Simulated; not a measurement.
# Al9N9: results and run times by method

Al9N9 has 18 atoms, and is taken here with a charge of −1 and with spin multiplicity 2. A run at the PBE0-D4/def2-TZVP level (612 basis functions) finished in 21 s, on one NVIDIA H100 GPU and 2 threads of an AMD EPYC 7R13 (Zen 3). Every run below took under a minute.

Neighbour distances: Al–Al 2.42 to 2.99 Å, Al–N 1.73 to 1.96 Å. Single points, run with an electronic-structure code. Settings: def2-TZVP (612 functions); unrestricted; no search from other starts; density fitting. Hardware for each run: one NVIDIA H100 GPU and 2 threads of an AMD EPYC 7R13 (Zen 3).

| Method | Energy (hartree) | Wall time | Notes |
| --- | --- | --- | --- |
| BLYP-D4 | −2675.60368 | 13 s | started from an earlier run |
| PBE-D4 | −2673.87128 | 13 s | started from an earlier run |
| PBE0-D4 | −2674.02318 | 21 s |  |

No ratio to PBE-D4 is drawn for PBE0-D4, since the runs differ in settings.

The PBE0-D4 run was launched with `dft run in.yaml --threads 2 --pin off --events-out ev --progress --plain --max-ram 32768MiB --backend cuda --devices 0, --max-vram 18GiB`.

Each time is the wall time of a single run on a shared host, where other jobs can slow it. Other jobs may have used the GPU too. The program was a development build of December 2026, and later builds may differ in speed. The results hold for the settings shown, and need not be converged.
